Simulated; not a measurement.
# Ga2P2: results and run times by method

Ga2P2 has 4 atoms, and is taken here as neutral and with spin multiplicity 1. A run at the PBE0-D4/def2-TZVPD level (194 basis functions) finished in 4.8 s, on 4 threads of an Arm Neoverse V2. Every run below took under ten seconds.

Neighbour distances: Ga–Ga 2.76 Å, Ga–P 2.32 Å. Single points, computed with an electronic-structure code. Settings: def2-TZVPD (194 functions); no search from other starts. Hardware for each run: 4 threads of an Arm Neoverse V2.

| Method | Energy (hartree) | HOMO–LUMO gap (eV) | Wall time | Notes |
| --- | --- | --- | --- | --- |
| PBE-D4 | −4531.53770 | – | 2.1 s | started from an earlier run |
| r²SCAN-D4 | −4532.33543 | – | 5.5 s | started from an earlier run |
| PBE0-D4 | −4531.64677 | 1.20 | 4.8 s |  |

No ratio to PBE-D4 is drawn for r²SCAN-D4 or PBE0-D4, because of different settings or a start from an earlier run.

The PBE0-D4 run was launched with `dft run in.yaml --threads 4 --pin off --events-out ev --progress --plain --max-ram 4787MiB`.

Times are wall-clock times, each measured once on a shared host, where other jobs can slow it. The program was a development build of December 2026, and later builds may differ in speed. Results belong to these settings; their convergence is not shown here.
